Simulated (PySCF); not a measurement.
What PBE0 and B3LYP cost for C2H3F2O4S

C2H3F2O4S (SMILES O=S(=O)([O-])COC(F)F) has 12 atoms, and is taken here with a charge of −1 and with spin multiplicity 1. An NMR calculation at the B3LYP/pcSseg-1 level (175 basis functions) took 25 s in PySCF, on 1 thread of an Arm Neoverse V1.

Neighbour distances include: S–O 1.45 to 1.46 Å, C–S 1.86 Å, C–F 1.35 to 1.38 Å, C–O 1.34 to 1.42 Å. NMR calculations, run with PySCF 2.14.0 (with in-house routines). Settings: density fitting. Each one ran with 1 thread of an Arm Neoverse V1.

Method  Basis                     Mean C shielding (ppm)  Mean H shielding (ppm)  HOMO–LUMO gap (eV)  Wall time  Notes
B3LYP   pcSseg-1 (175 functions)  73.5                    26.08                   7.73                25 s
PBE0    pcSseg-1 (175 functions)  80.7                    26.01                   8.39                27 s       also field gradients and fields on a grid
WP04    6-31G* (136 functions)    86.3                    27.16                   8.99                15 s       continuum solvent, water

No ratio to B3LYP/pcSseg-1 is drawn for PBE0/pcSseg-1 or WP04/6-31G*, since the runs differ in settings.

Times are wall-clock times, each measured once on a host shared with other jobs, which makes it rough. The results hold for the settings shown, and need not be converged.
